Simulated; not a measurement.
# What PBE and r²SCAN cost for RbK5Au

The system is a crystal of composition RbK5Au. A run at the r²SCAN level (7 atoms, 6×6×4 k mesh) took 2.5 min, on 1 thread of an AMD EPYC 9R45 (Zen 5).

Cell: 7 atoms, space group P4/mmm, edges of 6.104, 6.104 and 11.414 Å, angles of 90°, 60.75 Å³ per atom. Single points with forces and stress, computed with an electronic-structure code. Settings: no spin polarisation. Each run used 1 thread of an AMD EPYC 9R45 (Zen 5).

| Method | Basis | k mesh | Gap (eV) | Pressure (GPa) | Largest force (eV/Å) | Wall time | Notes |
| --- | --- | --- | --- | --- | --- | --- | --- |
| PBE | PAW, 420 eV | 4×4×2 | none | 0.0 | 0.017 | 5.4 s |  |
| PBEsol | PAW, 420 eV | 6×6×4 | none | −0.3 | 0.051 | 83 s | also bands on a path, DOS, Bader charges, populations and fields on a grid |
| r²SCAN | PAW, 500 eV | 6×6×4 | none | −0.1 | 0.066 | 2.5 min | also bands on a path, DOS, Bader charges, populations and fields on a grid |

No ratio to PBE is drawn for r²SCAN, since the runs differ in settings.

The r²SCAN run was launched with `dft run input.yaml --threads 1 --pin off --max-ram 2560MiB --backend cpu --events-out ev --progress --plain --runs-dir out`.

Times are wall-clock times, each measured once on a shared host, where other jobs can slow it. The program was a development build of December 2026, and later builds may differ in speed. The results hold for the settings shown, and need not be converged.
